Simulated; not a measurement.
# SiN2HF2 at 4 levels of theory: results, times and hardware

SiN2HF2 (SMILES F[Si]1(F)[N]N1) has 6 atoms, and is taken here as neutral and with spin multiplicity 2. A run at the MP2/def2-TZVPP level (180 basis functions) needed 5.7 s, on 1 thread of an Intel Xeon 6975P-C (Granite Rapids). Every run below took under a minute.

Neighbour distances: Si–F 1.60 Å, Si–N 1.67 to 1.73 Å, N–N 1.45 Å, N–H 1.01 Å. Single points, computed with an electronic-structure code. Settings: unrestricted. Each one ran with 1 thread of an Intel Xeon 6975P-C (Granite Rapids).

| Method | Basis | Energy (hartree) | Correlation energy (hartree) | Dipole (D) | Wall time | Notes |
| --- | --- | --- | --- | --- | --- | --- |
| PBE0 | def2-TZVPD (206 functions) | −599.04492 | – | 1.80 | 9.9 s | also forces |
| MP2 | def2-TZVPP (180 functions) | −598.48002 | −0.98354 | – | 5.7 s | 9 frozen orbitals |
| CCSD(T) | def2-SVP (79 functions) | −597.78045 | −0.79966 | – | 17 s | 9 frozen orbitals |

No ratio to PBE0/def2-TZVPD is drawn for MP2/def2-TZVPP or CCSD(T)/def2-SVP, since the runs differ in settings.

Another geometry was used too. Neighbour distances: Si–F 1.58 Å, Si–N 1.69 to 1.73 Å, N–N 1.40 Å, N–H 1.01 Å. Single point, computed with an electronic-structure code. Settings: def2-SVP (79 functions); unrestricted; no search from other starts. r²SCAN-D4 took 3.9 s on 1 thread of an Intel Xeon 6975P-C (Granite Rapids). Result: energy −598.80524 hartree.

The MP2/def2-TZVPP run was launched with `dft run input.yaml --threads 1 --pin off --max-ram 2610MiB --events-out events.jsonl --progress --plain --runs-dir runs`.

Times are wall-clock times, each measured once on a host shared with other jobs, which makes it rough. The times of the program are those of a development build of December 2026. Unless noted, its times include a search for a lower state from other starts. The results hold for the settings shown, and need not be converged.
